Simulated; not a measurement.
# CH7AlCaGe at 3 levels of theory: results, times and hardware

CH7AlCaGe has 11 atoms, and is taken here as neutral and with spin multiplicity 1. A run at the CCSD(T)/def2-SVP level (123 basis functions) finished in 19 s, on 2 threads of an Arm Neoverse V2.

Neighbour distances include: Ca–Ge 2.77 Å, Al–Ge 2.57 Å, Ge–C 1.99 Å, Ca–Al 2.77 Å. Single points, run with an electronic-structure code. Each one ran with 2 threads of an Arm Neoverse V2.
- PBE0 (def2-TZVPD, 233 functions; also forces): 12 s; energy −3038.75734 hartree, HOMO–LUMO gap 2.68 eV, dipole 7.49 D
- MP2 (def2-TZVPP, 255 functions; 20 frozen orbitals): 9.0 s; energy −3036.75536 hartree, correlation energy −0.75629 hartree
- CCSD(T) (def2-SVP, 123 functions; 20 frozen orbitals): 19 s; energy −3036.18026 hartree, correlation energy −0.66167 hartree

No ratio to PBE0/def2-TZVPD is drawn for MP2/def2-TZVPP or CCSD(T)/def2-SVP, since the runs differ in settings.

The CCSD(T)/def2-SVP run was launched with `dft run input.yaml --threads 2 --pin off --max-ram 4350MiB --events-out events.jsonl --progress --plain --runs-dir runs`.

Each time is the wall time of a single run on a shared host, where other jobs can slow it. The times of the program are those of a development build of December 2026. Unless noted, its times include a search for a lower state from other starts. The results hold for the settings shown, and need not be converged.
